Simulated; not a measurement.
# How long does HSE06 take for AgAl47O72?

The system is a supercell of composition AgAl47O72. A run at the HSE06 level (120 atoms, 1×1×1 shifted k mesh) needed 1.9 min, on one NVIDIA H100 GPU and 4 threads of an AMD EPYC 7R13 (Zen 3).

Cell: 120 atoms, edges of 9.548, 9.548 and 13.014 Å, angles of 90°, 90° and 120°, 8.56 Å³ per atom. Single point with forces, populations and analysis of states, run with an electronic-structure code. Settings: plane waves to 420 eV with PAW; a 1×1×1 shifted k mesh; spin-polarised; symmetry off. HSE06 took 1.9 min on one NVIDIA H100 GPU and 4 threads of an AMD EPYC 7R13 (Zen 3). Result: gap 2.45 eV, largest force 0.269 eV/Å, net moment 2.00 μB.

Starting cell: 120 atoms, edges of 9.548, 9.548 and 13.014 Å, angles of 90°, 90° and 120°, 8.56 Å³ per atom. Its atoms' positions may differ from those above. Relaxation of the atoms, computed with an electronic-structure code. Further output: populations. Settings: plane waves to 420 eV with PAW; a 1×1×1 shifted k mesh; no spin polarisation; symmetry off. PBEsol took 7.1 s on one NVIDIA GB200 GPU and 8 threads of an Arm Neoverse V2. Result: gap 0.04 eV.

The HSE06 run was launched with `dft run in.yaml --threads 4 --pin off --max-ram 42750MiB --runs-dir r --events-out ev --progress --plain --backend cuda --devices 0, --max-vram 37GiB`.

Each time is the wall time of a single run on a host shared with other jobs, which makes it rough. Other jobs may have used the GPU too. The program was a development build of December 2026, and later builds may differ in speed. With spin, its times can include a search for a lower state. Gaps lie between the cell's highest filled and lowest empty level on the k mesh. The 1×1×1 mesh is coarse, and a denser one would cost more. The results hold for the settings shown, and need not be converged.
